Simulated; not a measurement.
C7H8OSi: results and run times by method

C7H8OSi (SMILES C1=CO[SiH]2C=CC2C=C1) has 17 atoms, and is taken here as neutral and with spin multiplicity 1. A run at the r²SCAN-D4/def2-SVP level (170 basis functions) took 5.7 s, on 2 threads of an Intel Xeon Platinum 8259CL (Cascade Lake). Every run below took under ten seconds.

Neighbour distances include: Si–O 1.62 Å, Si–C 1.90 to 1.92 Å, C–O 1.34 Å, C–C 1.33 to 1.52 Å. Single points, run with an electronic-structure code. Each one ran with 2 threads of an Intel Xeon Platinum 8259CL (Cascade Lake).

Method     Basis                     Energy (hartree)  Wall time  Notes
r²SCAN-D4  def2-SVP (170 functions)  −635.65631        5.7 s      no search from other starts
HF         STO-3G (57 functions)     −625.85556        1.1 s

No ratio is drawn from the two times, since the runs differ in settings.

The r²SCAN-D4/def2-SVP run was launched with:
    dft run input.yaml --threads 2 --pin off --max-ram 5220MiB --events-out events.jsonl --progress --plain --runs-dir runs

Each time is the wall time of a single run on a shared host, where other jobs can slow it. The program was a development build of December 2026, and later builds may differ in speed. Unless noted, its times include a search for a lower state from other starts. Results belong to these settings; their convergence is not shown here.
